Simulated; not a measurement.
# How long does CCSD(T) take for C7H6N2?

C7H6N2 (SMILES C#Cc1ccncc1N) has 15 atoms, and is taken here as neutral and with spin multiplicity 1. A run at the CCSD(T)/def2-SVP level (156 basis functions) finished in 3.9 min, on 2 threads of an AMD EPYC (Zen 3). Every run below took under five minutes.

Neighbour distances: C–N 1.33 to 1.37 Å, C–C 1.23 to 1.43 Å, N–H 1.02 Å, C–H 1.08 to 1.11 Å. Single points, run with an electronic-structure code. Hardware for each run: 2 threads of an AMD EPYC (Zen 3).
- PBE0 (def2-SVPD, 228 functions; also forces): 34 s; energy −379.08999 hartree, HOMO–LUMO gap 4.80 eV, dipole 3.17 D
- MP2 (def2-TZVPP, 363 functions; 9 frozen orbitals): 76 s; energy −379.02341 hartree, correlation energy −1.49361 hartree
- CCSD(T) (def2-SVP, 156 functions; 9 frozen orbitals): 3.9 min; energy −378.43444 hartree, correlation energy −1.32371 hartree

No ratio to PBE0/def2-SVPD is drawn for MP2/def2-TZVPP or CCSD(T)/def2-SVP, since the runs differ in settings.

Another geometry was used too. Neighbour distances: C–N 1.32 to 1.37 Å, C–C 1.20 to 1.41 Å, N–H 1.01 Å, C–H 1.05 to 1.08 Å. Single point, computed with an electronic-structure code. Settings: def2-SVP (156 functions); no search from other starts. r²SCAN-D4 took 7.2 s on 2 threads of an AMD EPYC (Zen 3). Result: energy −379.29515 hartree, HOMO–LUMO gap 3.47 eV.

The CCSD(T)/def2-SVP run was launched with `dft run input.yaml --threads 2 --pin off --max-ram 5220MiB --events-out events.jsonl --progress --plain --runs-dir runs`.

Each time is the wall time of a single run on a shared host, where other jobs can slow it. The program was a development build of December 2026, and later builds may differ in speed. Unless noted, its times include a search for a lower state from other starts. The results hold for the settings shown, and need not be converged.
